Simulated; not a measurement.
# Timings for CH3ClO2SW: MP2 and CCSD(T)

CH3ClO2SW has 9 atoms, and is taken here as neutral and with spin multiplicity 1. A run at the CCSD(T)/def2-SVP level (125 basis functions) finished in 46 s, on 2 threads of an Arm Neoverse V2.

Neighbour distances include: W–Cl 2.53 Å, W–S 2.17 Å, W–O 1.71 to 1.72 Å, C–Cl 1.82 Å. Single points, computed with an electronic-structure code. Settings: core potential. Hardware for each run: 2 threads of an Arm Neoverse V2.

| Method | Basis | Energy (hartree) | Correlation energy (hartree) | Wall time | Notes |
| --- | --- | --- | --- | --- | --- |
| MP2 | def2-TZVPP (275 functions) | −1114.50071 | −1.55628 | 14 s | 13 frozen orbitals |
| CCSD(T) | def2-SVP (125 functions) | −1113.59320 | −1.22066 | 46 s | 13 frozen orbitals |

No cost ratio is given, since the runs differ in settings.

The CCSD(T)/def2-SVP run was launched with `dft run input.yaml --threads 2 --pin off --max-ram 5220MiB --events-out events.jsonl --progress --plain --runs-dir runs`.

Each time is the wall time of a single run on a host shared with other jobs, which makes it rough. The program was a development build of December 2026, and later builds may differ in speed. Unless noted, its times include a search for a lower state from other starts. The results hold for the settings shown, and need not be converged.
